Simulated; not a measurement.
# The cost of calculations on Hf7

Hf7 has 7 atoms, and is taken here as neutral and with spin multiplicity 3, which need not be its ground state. A run at the HSE06-D4/def2-TZVP level (280 basis functions) needed 2.7 min, on 4 threads of an Intel Xeon at 2.5 GHz, building on an earlier run. Every run below took under five minutes.

Neighbour distances: Hf–Hf 2.80 to 3.18 Å. Single points, run with an electronic-structure code. Settings: def2-TZVP (280 functions); unrestricted; no search from other starts; core potential; started from an earlier run. Each one ran with 4 threads of an Intel Xeon at 2.5 GHz.
- PBE-D4: 2.0 min; energy −336.09841 hartree
- HSE06-D4: 2.7 min; energy −335.77120 hartree

No ratio is drawn from the two times, because of a start from an earlier run.

The HSE06-D4 run was launched with `dft run in.yaml --threads 4 --pin off --events-out ev --progress --plain --max-ram 4787MiB`.

Each time is the wall time of a single run on a host shared with other jobs, which makes it rough. The times of the program are those of a development build of December 2026. Results belong to these settings; their convergence is not shown here.
